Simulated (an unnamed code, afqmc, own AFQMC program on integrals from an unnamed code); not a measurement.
# The cost of calculations on CH2N

CH2N has 4 atoms, and is taken here as neutral and with spin multiplicity 4, which need not be its ground state.

Neighbour distances: C–N 1.37 Å, N–H 1.00 Å. The geometry need not be a minimum. Single points, run with the unnamed code. Settings: unrestricted.

| Method | Basis | Energy (hartree) | Correlation energy (hartree) | Wall time | Hardware | Notes |
| --- | --- | --- | --- | --- | --- | --- |
| PBE | cc-pVDZ (38 functions) | −93.67622 | – | 1.1 s | 1 thread, Arm Neoverse V2 |  |
| r²SCAN | cc-pVDZ (38 functions) | −93.75563 | – | 0.69 s | 1 thread, Intel Xeon 6975P-C (Granite Rapids) |  |
| HF | cc-pVDZ (38 functions) | −93.29488 | – | 0.34 s | 1 thread, Arm Neoverse V2 |  |
| B3LYP | cc-pVDZ (38 functions) | −93.79298 | – | 0.60 s | 1 thread, Arm Neoverse V2 |  |
| BHLYP | cc-pVDZ (38 functions) | −93.74320 | – | 0.54 s | 1 thread, Arm Neoverse V2 |  |
| ωB97M-V | cc-pVDZ (38 functions) | −93.74944 | – | 1.1 s | 1 thread, Intel Xeon 6975P-C (Granite Rapids) |  |
| PBE-QIDH | cc-pVDZ (38 functions) | −93.65463 | – | 0.66 s | 1 thread, Arm Neoverse V2 | 2 frozen orbitals |
| RPA@PBE | cc-pVDZ (38 functions) | −93.66496 | −0.38567 | 1.4 s | 1 thread, Arm Neoverse V2 | 2 frozen orbitals |
| CCSD(T) | cc-pVDZ (38 functions) | −93.54711 | −0.25223 | 1.8 s | 1 thread, Arm Neoverse V2 | 2 frozen orbitals; also forces |
| CCSD(T) | def2-TZVPP (90 functions) | −93.63933 | −0.31283 | 3.0 s | 1 × NVIDIA H100 + 1 thread, AMD EPYC 7R13 (Zen 3) | 2 frozen orbitals |
| CCSD(T) | def2-QZVPP (174 functions) | −93.66355 | −0.33254 | 11 s | 4 threads, Arm Neoverse V1 | 2 frozen orbitals |
| CCSDT | cc-pVDZ (38 functions) | −93.54763 | −0.25276 | 6.0 s | 1 thread, Arm Neoverse V2 | 2 frozen orbitals |
| CCSDT(Q) | cc-pVDZ (38 functions) | −93.54810 | −0.25323 | 12 s | 1 thread, Arm Neoverse V2 | 2 frozen orbitals |

No ratio to PBE/cc-pVDZ is drawn for the higher levels, because of different hardware or settings or searches for a lower state. CCSDT(Q)/cc-pVDZ lies 0.99 millihartree below CCSD(T)/cc-pVDZ.

The geometry is the same as above. Single points, run with afqmc (an in-house AFQMC program). Settings: unrestricted; 11 correlated electrons; integrals made beforehand.

| Method | Basis | Energy (hartree) | Hardware | Notes |
| --- | --- | --- | --- | --- |
| AFQMC/HF | cc-pVDZ (38 functions) | −93.54748 | 1 thread, Intel Xeon 6975P-C (Granite Rapids) | phaseless, with the HF trial state; statistical error 1.69 millihartree |
| AFQMC/HF | cc-pVQZ (170 functions) | −93.66126 | 1 × NVIDIA H100 + 2 threads, AMD EPYC 7R13 (Zen 3) | phaseless, with the HF trial state; statistical error 0.97 millihartree |

Another geometry was used too. Neighbour distances: C–N 1.38 Å, N–H 1.01 to 1.02 Å. The geometry need not be a minimum. Single points, run with the unnamed code. Settings: cc-pVDZ (38 functions). Hardware for each run: 1 thread of an Arm Neoverse V2.

| Method | Energy (hartree) | Correlation energy (hartree) | Wall time | Notes |
| --- | --- | --- | --- | --- |
| PBE | −93.67601 | – | 0.69 s | unrestricted |
| MP2 | −93.52293 | −0.23293 | 0.33 s | no frozen orbitals; restricted open-shell; also forces |

No cost ratio is given, since the runs differ in settings.

The AFQMC/HF/cc-pVQZ run was launched with `afqmc ham --method phaseless --trial hf --walkers 200 --populations 10 --least-time 40 --time-step 0.005 --steps-per-block 20 --equilibration-blocks 112 --max-blocks 4000 --target-error 0.001 --factor-cut 1e-05 --start spin_pure --seed 5059 --taylor-order 6`.

Times are wall-clock times, each measured once on a host shared with other jobs, which makes it rough. Other jobs may have used the GPU too. The unnamed code was a development build of December 2026, and later builds may differ in speed. Unless noted, its times include a search for a lower state from other starts. The results hold for the settings shown, and need not be converged.
